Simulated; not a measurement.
# What PBE and CCSD(T) cost for ZrHO

ZrHO has 3 atoms, and is taken here as neutral and with spin multiplicity 8, which need not be its ground state. A run at the CCSD(T)/def2-QZVPP level (168 basis functions) took 48 s, on one NVIDIA H100 GPU and 2 threads of an AMD EPYC 7R13 (Zen 3).

Neighbour distances: Zr–O 2.62 Å, O–H 0.98 Å. Single points, run with an electronic-structure code. Settings: core potential.

| Method | Basis | Energy (hartree) | Correlation energy (hartree) | Wall time | Hardware | Notes |
| --- | --- | --- | --- | --- | --- | --- |
| BLYP | def2-QZVPP (168 functions) | −122.31465 | – | 36 s | 1 × NVIDIA H100 + 2 threads, AMD EPYC 7R13 (Zen 3) | unrestricted |
| PBE | def2-QZVPP (168 functions) | −122.29243 | – | 31 s | 1 × NVIDIA H100 + 2 threads, AMD EPYC 7R13 (Zen 3) | unrestricted |
| B97M-V | def2-QZVPP (168 functions) | −122.35315 | – | 55 s | 1 × NVIDIA H100 + 2 threads, AMD EPYC 7R13 (Zen 3) | unrestricted |
| r²SCAN | def2-QZVPP (168 functions) | −122.36276 | – | 40 s | 1 × NVIDIA H100 + 2 threads, AMD EPYC 7R13 (Zen 3) | unrestricted |
| HF | def2-QZVPP (168 functions) | −121.61547 | – | 44 s | 1 thread, AMD EPYC 7R13 (Zen 3) | unrestricted |
| B3LYP | def2-QZVPP (168 functions) | −122.37696 | – | 11 s | 1 × NVIDIA H100 + 2 threads, AMD EPYC 7R13 (Zen 3) | unrestricted |
| PBE0 | def2-QZVPP (168 functions) | −122.28036 | – | 13 s | 1 × NVIDIA H100 + 2 threads, AMD EPYC 7R13 (Zen 3) | unrestricted |
| ωB97M-V | def2-QZVPP (168 functions) | −122.24662 | – | 16 s | 1 × NVIDIA H100 + 2 threads, AMD EPYC 7R13 (Zen 3) | unrestricted |
| B2PLYP | def2-QZVPP (168 functions) | −122.15364 | – | 28 s | 1 × NVIDIA H100 + 2 threads, AMD EPYC 7R13 (Zen 3) | 5 frozen orbitals; unrestricted |
| MP2 | def2-SVP (50 functions) | −121.62287 | −0.14340 | 7.0 s | 1 thread, Arm Neoverse V1 | 5 frozen orbitals; restricted open-shell |
| RPA@PBE | def2-SVP (50 functions) | −121.77949 | −0.31310 | 19 s | 1 thread, Arm Neoverse V1 | 5 frozen orbitals; unrestricted |
| CCSD(T) | def2-QZVPP (168 functions) | −121.84727 | −0.23180 | 48 s | 1 × NVIDIA H100 + 2 threads, AMD EPYC 7R13 (Zen 3) | 5 frozen orbitals; unrestricted |
| CCSDT(Q) | def2-SVP (50 functions) | −121.65398 | −0.16297 | 83 s | 1 thread, Arm Neoverse V1 | 5 frozen orbitals; unrestricted |

No ratio to PBE/def2-QZVPP is drawn for the higher levels, because of different hardware or settings or searches for a lower state.

The CCSD(T)/def2-QZVPP run was launched with `dft run in.yaml --threads 2 --pin off --events-out ev --progress --plain --max-ram 24576MiB --backend cuda --devices 0, --max-vram 18GiB`.

Each time is the wall time of a single run on a shared host, where other jobs can slow it. Other jobs may have used the GPU too. The times of the program are those of a development build of December 2026. Unless noted, its times include a search for a lower state from other starts. The results hold for the settings shown, and need not be converged.
